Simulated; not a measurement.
The cost of calculations on C2H4MgO

C2H4MgO has 8 atoms, and is taken here as neutral and with spin multiplicity 1. A run at the CCSD(T)/def2-TZVPP level (181 basis functions) finished in 93 s, on 2 threads of an Arm Neoverse V1. Every run below took under five minutes.

Neighbour distances include: Mg–O 2.14 Å, Mg–C 2.06 to 2.56 Å, C–O 1.48 Å, C–C 1.49 Å. Single points, computed with an electronic-structure code. Settings: def2-TZVPP (181 functions). Each one ran with 2 threads of an Arm Neoverse V1.

Method     Energy (hartree)  Correlation energy (hartree)  HOMO–LUMO gap (eV)  Wall time  Notes
PBE-D4     −353.56720        –                             –                   2.9 s
r²SCAN-D4  −353.75473        –                             –                   6.5 s
B3LYP-D4   −353.89958        –                             –                   3.3 s
PBE0-D4    −353.58367        –                             1.94                3.4 s
ωB97M-V    −353.78380        –                             –                   12 s
CCSD(T)    −353.31437        −0.86105                      –                   93 s       4 frozen orbitals

At the same numerical settings on the same kind of machine, r²SCAN-D4 took about 2.2 times as long as PBE-D4, ωB97M-V about 4.1 times and CCSD(T) about 32 times.

The CCSD(T) run was launched with:
    dft run in.yaml --threads 2 --pin off --events-out ev --progress --plain --max-ram 4352MiB

Each time is the wall time of a single run on a host shared with other jobs, which makes it rough. The program was a development build of December 2026, and later builds may differ in speed. Unless noted, its times include a search for a lower state from other starts. The results hold for the settings shown, and need not be converged.
